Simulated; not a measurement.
# What r²SCAN and PBE0 cost for CH3ClFSi

CH3ClFSi (SMILES C[Si-](F)Cl) has 7 atoms, and is taken here with a charge of −1 and with spin multiplicity 3, which need not be its ground state. A run at the PBE0/def2-TZVPD level (193 basis functions) finished in 16 s, on 2 threads of an Arm Neoverse V2.

Neighbour distances: Si–Cl 2.28 Å, Si–F 1.72 Å, Si–C 1.94 Å, C–H 1.10 Å. Single point, run with an electronic-structure code. Settings: def2-TZVPD (193 functions); unrestricted. PBE0 took 16 s on 2 threads of an Arm Neoverse V2. Result: energy −889.14491 hartree.

Another geometry was used too. Neighbour distances: Si–Cl 2.33 Å, Si–F 1.69 Å, Si–C 1.92 Å, C–H 1.09 Å. Single point, run with an electronic-structure code. Settings: def2-SVPD (118 functions); unrestricted; no search from other starts. r²SCAN-D4 took 3.9 s on 2 threads of an Arm Neoverse V2. Result: energy −889.03211 hartree.

The PBE0/def2-TZVPD run was launched with `dft run input.yaml --threads 2 --pin off --max-ram 4350MiB --events-out events.jsonl --progress --plain --runs-dir runs`.

Each time is the wall time of a single run on a shared host, where other jobs can slow it. The times of the program are those of a development build of December 2026. Unless noted, its times include a search for a lower state from other starts. The results hold for the settings shown, and need not be converged.
